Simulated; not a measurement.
# The cost of calculations on CrBr5

CrBr5 has 6 atoms, and is taken here with a charge of +1 and with spin multiplicity 1. A run at the PBE0-D4/def2-TZVP level (285 basis functions) took 23 s, on 4 threads of an Arm Neoverse V1, building on an earlier run. Every run below took under a minute.

Neighbour distances: Br–Br 2.89 to 2.90 Å, Cr–Br 2.22 to 2.44 Å. Single points, computed with an electronic-structure code. Settings: def2-TZVP (285 functions); no search from other starts; started from an earlier run. Each one ran with 4 threads of an Arm Neoverse V1.
- PBE-D4: 8.5 s; energy −13912.96855 hartree, HOMO–LUMO gap 0.11 eV
- PBE0-D4: 23 s; energy −13913.30948 hartree, HOMO–LUMO gap 2.03 eV

No cost ratio is given, because of a start from an earlier run.

The PBE0-D4 run was launched with `dft run in.yaml --threads 4 --pin off --events-out ev --progress --plain --max-ram 4787MiB`.

Each time is the wall time of a single run on a host shared with other jobs, which makes it rough. The times of the program are those of a development build of December 2026. Results belong to these settings; their convergence is not shown here.
